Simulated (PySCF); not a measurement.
# How long does PBE0 take for C8H14N2?

C8H14N2 (SMILES Cc1cnn(C(C)(C)C)c1) has 24 atoms, and is taken here as neutral and with spin multiplicity 1. An NMR calculation at the PBE0/pcSseg-1 level (240 basis functions) finished in 64 s in PySCF, on 1 thread of an Arm Neoverse V1. Every run below took under five minutes.

Neighbour distances: N–N 1.33 Å, C–N 1.32 to 1.45 Å, C–C 1.38 to 1.53 Å, C–H 1.07 to 1.09 Å. NMR calculation with field gradients and fields on a grid, computed with PySCF 2.14.0 (with in-house routines). Settings: pcSseg-1 (240 functions); density fitting. PBE0 took 64 s on 1 thread of an Arm Neoverse V1. Result: mean C shielding 117.2 ppm, mean H shielding 29.19 ppm, HOMO–LUMO gap 7.43 eV.

Another geometry was used too. Neighbour distances: N–N 1.33 Å, C–N 1.32 to 1.46 Å, C–C 1.38 to 1.53 Å, C–H 1.07 to 1.09 Å. Single point, run with PySCF 2.14.0 (with in-house routines). Settings: def2-SVP (210 functions); density fitting. B3LYP took 26 s on 1 thread of an Intel Xeon Platinum 8259CL (Cascade Lake). Result: energy −422.46817 hartree, HOMO–LUMO gap 6.85 eV, dipole 2.12 D.

Each time is the wall time of a single run on a host shared with other jobs, which makes it rough. The results hold for the settings shown, and need not be converged.
